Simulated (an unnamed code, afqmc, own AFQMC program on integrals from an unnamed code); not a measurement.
# The cost of calculations on BGeH

BGeH has 3 atoms, and is taken here with a charge of +1 and with spin multiplicity 2. A run at the full CI/cc-pVDZ level (46 basis functions) took 35 s in the unnamed code, on one NVIDIA H100 GPU and 2 threads of an AMD EPYC 7R13 (Zen 3).

Neighbour distances: B–Ge 1.94 Å, B–H 1.19 Å. Single points, run with the unnamed code.

| Method | Basis | Energy (hartree) | Correlation energy (hartree) | Wall time | Hardware | Notes |
| --- | --- | --- | --- | --- | --- | --- |
| PBE | cc-pVTZ (87 functions) | −2101.71032 | – | 8.5 s | 1 thread, AMD EPYC 7R13 (Zen 3) | unrestricted |
| B97M-V | cc-pVTZ (87 functions) | −2101.68839 | – | 26 s | 1 thread, AMD EPYC 7R13 (Zen 3) | unrestricted |
| r²SCAN | cc-pVTZ (87 functions) | −2102.03626 | – | 17 s | 1 thread, AMD EPYC 7R13 (Zen 3) | unrestricted; also forces |
| HF | cc-pVTZ (87 functions) | −2100.30834 | – | 4.6 s | 1 thread, AMD EPYC 7R13 (Zen 3) | unrestricted |
| B3LYP | cc-pVTZ (87 functions) | −2102.12591 | – | 4.7 s | 1 thread, AMD EPYC 7R13 (Zen 3) | unrestricted |
| PBE0 | cc-pVTZ (87 functions) | −2101.76947 | – | 4.2 s | 1 thread, AMD EPYC 7R13 (Zen 3) | unrestricted; also forces |
| ωB97M-V | cc-pVTZ (87 functions) | −2101.94795 | – | 15 s | 1 thread, AMD EPYC 7R13 (Zen 3) | unrestricted; also forces |
| B2PLYP | cc-pVTZ (87 functions) | −2101.63589 | – | 4.8 s | 1 thread, AMD EPYC 7R13 (Zen 3) | 15 frozen orbitals; unrestricted |
| RPA@PBE | cc-pVTZ (87 functions) | −2100.56687 | −0.28572 | 12 s | 1 thread, AMD EPYC 7R13 (Zen 3) | 15 frozen orbitals; unrestricted |
| CCSD(T) | def2-TZVPP (93 functions) | −2100.42967 | −0.15996 | 25 s | 1 × NVIDIA H100 + 1 thread, AMD EPYC 7R13 (Zen 3) | 15 frozen orbitals; unrestricted |
| CCSDT(Q) | cc-pVTZ (87 functions) | −2100.46994 | −0.16158 | 27 s | 1 × NVIDIA H100 + 2 threads, AMD EPYC 7R13 (Zen 3) | 15 frozen orbitals; unrestricted |
| CCSDTQ | cc-pVDZ (46 functions) | −2100.37074 | −0.14224 | 43 s | 1 × NVIDIA H100 + 2 threads, AMD EPYC 7R13 (Zen 3) | 15 frozen orbitals; restricted open-shell |
| full CI | cc-pVDZ (46 functions) | −2100.37075 | – | 35 s | 1 × NVIDIA H100 + 2 threads, AMD EPYC 7R13 (Zen 3) | 15 frozen orbitals; restricted open-shell |

No ratio to PBE/cc-pVTZ is drawn for the higher levels, because of different hardware or settings or searches for a lower state. ⟨S²⟩ of the unrestricted determinant reaches 1.07, against 0.75 for a pure spin state. The T1 diagnostic reaches 0.094, so coupled cluster is less dependable here than usual.

The geometry is the same as above. Single point, run with afqmc (an in-house AFQMC program). Settings: cc-pVDZ (46 functions); unrestricted; 7 correlated electrons; integrals made beforehand. AFQMC/CISD (phaseless, with the CISD trial state; statistical error 0.31 millihartree) result: energy −2100.37124 hartree.

Another geometry was used too. Neighbour distances: B–Ge 1.96 Å, B–H 1.19 Å. Single points, computed with the unnamed code. Settings: unrestricted. Each one ran with 1 thread of an Arm Neoverse V2.

| Method | Basis | Energy (hartree) | Correlation energy (hartree) | Wall time | Notes |
| --- | --- | --- | --- | --- | --- |
| PBE | cc-pVTZ (87 functions) | −2101.71266 | – | 9.5 s |  |
| MP2 | aug-cc-pVDZ (68 functions) | −2117.46131 | −0.10135 | 4.1 s | 15 frozen orbitals; scalar-relativistic; also forces |

⟨S²⟩ of the unrestricted determinant reaches 0.96, against 0.75 for a pure spin state.

The full CI/cc-pVDZ run was launched with `dft run in.yaml --threads 2 --pin off --events-out ev --progress --plain --max-ram 49920MiB --backend cuda --devices 0, --max-vram 37GiB`.

Each time is the wall time of a single run on a shared host, where other jobs can slow it. Other jobs may have used the GPU too. The unnamed code was a development build of December 2026, and later builds may differ in speed. Unless noted, its times include a search for a lower state from other starts. The results hold for the settings shown, and need not be converged.
